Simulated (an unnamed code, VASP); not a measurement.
# How long does HSE06 take for C24O4?

The system is a slab of composition C24O4. A run at the HSE06 level (28 atoms, 4×2×1 k mesh) needed 32 min in VASP, on one NVIDIA H100 GPU and 4 MPI ranks on an AMD EPYC 7R13 (Zen 3).

Cell: 28 atoms, edges of 2.522, 5.045 and 24.449 Å, angles of 90°. Single points with forces and stress, computed with VASP 6.6.1. Settings: plane waves to 520 eV with PAW (C, O); no spin polarisation.

| Method | k mesh | Gap (eV) | Largest force (eV/Å) | Wall time | Hardware | Notes |
| --- | --- | --- | --- | --- | --- | --- |
| PBE | 8×4×1 | 1.74 | 0.080 | 7.6 min | 1 MPI rank, Intel Xeon (Emerald Rapids) |  |
| HSE06 | 4×2×1 | 3.37 | 0.699 | 32 min | 1 × NVIDIA H100 + 4 MPI ranks, AMD EPYC 7R13 (Zen 3) | PRECFOCK = Fast; also fields on a grid |

No cost ratio is given, since the runs differ in hardware and settings. The time of HSE06 includes a first step with PBE, which took 4.5 min. A busy host probably lengthened the run of HSE06.

The starting cell is the same as above. Relaxation of the atoms, run with the unnamed code. Settings: plane waves to 500 eV with PAW; an 8×4×1 k mesh; no spin polarisation; r²SCAN. Result: gap 2.16 eV.

Each step of the HSE06 run was launched with `mpirun -np 4 vasp_std > vasp.out`.

Times are wall-clock times, each measured once on a shared host, where other jobs can slow it. Other jobs may have used the GPU too. The unnamed code was a development build of December 2026. Gaps lie between the cell's highest filled and lowest empty level on the k mesh. Results belong to these settings; their convergence is not shown here.
